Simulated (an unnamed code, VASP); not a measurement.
# The cost of calculations on In5Al3As8

The system is a periodic cell of composition In5Al3As8. A run at the HSE06 level (64 atoms, 1×1×1 shifted k mesh) finished in 10 min in VASP, with 4 MPI ranks on an AMD EPYC 9R45 (Zen 5).

Cell: 64 atoms, space group P1, edges of 11.855 Å, angles of 90°, 26.03 Å³ per atom. Single points with forces, stress and fields on a grid, run with VASP 6.6.1. Settings: a 1×1×1 shifted k mesh; no spin polarisation; symmetry off.

| Method | Basis | Gap (eV) | Pressure (GPa) | Largest force (eV/Å) | Wall time | Hardware | Notes |
| --- | --- | --- | --- | --- | --- | --- | --- |
| PBEsol | PAW (Al, As, In_d), 500 eV | 1.42 | 0.1 | 0.030 | 15 min | 1 MPI rank, Intel Xeon Platinum 8375C (Ice Lake) |  |
| HSE06 | PAW (Al, As, In_d), 400 eV | 2.26 | 0.3 | 0.051 | 10 min | 4 MPI ranks, AMD EPYC 9R45 (Zen 5) | PRECFOCK = Fast |

No ratio is drawn from the two times, since the runs differ in hardware and settings. The time of HSE06 includes a first step with PBE, which took 97 s.

The cell is the same as above. Single point with forces, populations, fields on a grid and analysis of states, run with the unnamed code. Settings: plane waves to 420 eV with PAW; a 1×1×1 shifted k mesh; no spin polarisation; symmetry off. HSE06 result: gap 2.26 eV, largest force 0.036 eV/Å.

Each step of the HSE06 (VASP) run was launched with `mpirun -np 4 vasp_std > vasp.out`.

Times are wall-clock times, each measured once on a shared host, where other jobs can slow it. The unnamed code was a development build of December 2026. Gaps are read on the k mesh, which can miss the band edges. The results hold for the settings shown, and need not be converged.
